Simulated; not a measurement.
What PBE0 and CCSD(T) cost for BSi3H9O2

BSi3H9O2 has 15 atoms, and is taken here as neutral and with spin multiplicity 1. A run at the CCSD(T)/def2-SVP level (141 basis functions) finished in 20 s, on 4 threads of an Arm Neoverse V1. Every run below took under a minute.

Neighbour distances: Si–O 1.65 to 1.69 Å, B–Si 2.01 to 2.13 Å, Si–H 1.49 Å, B–H 1.21 to 1.24 Å. Single points, computed with an electronic-structure code. Hardware for each run: 4 threads of an Arm Neoverse V1.

Method   Basis                       Energy (hartree)  Correlation energy (hartree)  HOMO–LUMO gap (eV)  Dipole (D)  Wall time  Notes
PBE0     def2-SVPD (210 functions)   −1048.35813       –                             6.93                1.27        6.3 s      also forces
MP2      def2-TZVPP (345 functions)  −1047.68201       −0.97284                      –                   –           12 s       18 frozen orbitals
CCSD(T)  def2-SVP (141 functions)    −1047.02655       −0.86240                      –                   –           20 s       18 frozen orbitals

No ratio to PBE0/def2-SVPD is drawn for MP2/def2-TZVPP or CCSD(T)/def2-SVP, since the runs differ in settings.

The CCSD(T)/def2-SVP run was launched with:
    dft run input.yaml --threads 4 --pin off --max-ram 7830MiB --events-out events.jsonl --progress --plain --runs-dir runs

Times are wall-clock times, each measured once on a host shared with other jobs, which makes it rough. The times of the program are those of a development build of December 2026. Unless noted, its times include a search for a lower state from other starts. Results belong to these settings; their convergence is not shown here.
